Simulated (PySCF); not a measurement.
How long does B3LYP take for C5H3N3O?

C5H3N3O (SMILES N#CC(C#N)(C#N)CO) has 12 atoms, and is taken here as neutral and with spin multiplicity 1. A run at the B3LYP/def2-SVP level (141 basis functions) took 6.9 s in PySCF, on 1 thread of an Arm Neoverse V2. Every run below took under a minute.

Neighbour distances include: C–O 1.40 Å, C–N 1.14 Å, C–C 1.46 to 1.55 Å, O–H 0.96 Å. NMR calculation, computed with PySCF 2.14.0 (with in-house routines). Settings: pcSseg-1 (168 functions); density fitting; continuum solvent, tetrahydrofuran. WP04 took 17 s on 1 thread of an Arm Neoverse V2. Result: mean C shielding 87.4 ppm, mean H shielding 27.90 ppm, HOMO–LUMO gap 6.80 eV.

The geometry is the same as above. Single point, run with PySCF 2.14.0 (with in-house routines). Settings: def2-SVP (141 functions); density fitting; continuum solvent, tetrahydrofuran. B3LYP took 6.9 s on 1 thread of an Arm Neoverse V2. Result: energy −431.39992 hartree, HOMO–LUMO gap 7.42 eV, dipole 6.09 D.

Each time is the wall time of a single run on a shared host, where other jobs can slow it. The results hold for the settings shown, and need not be converged.
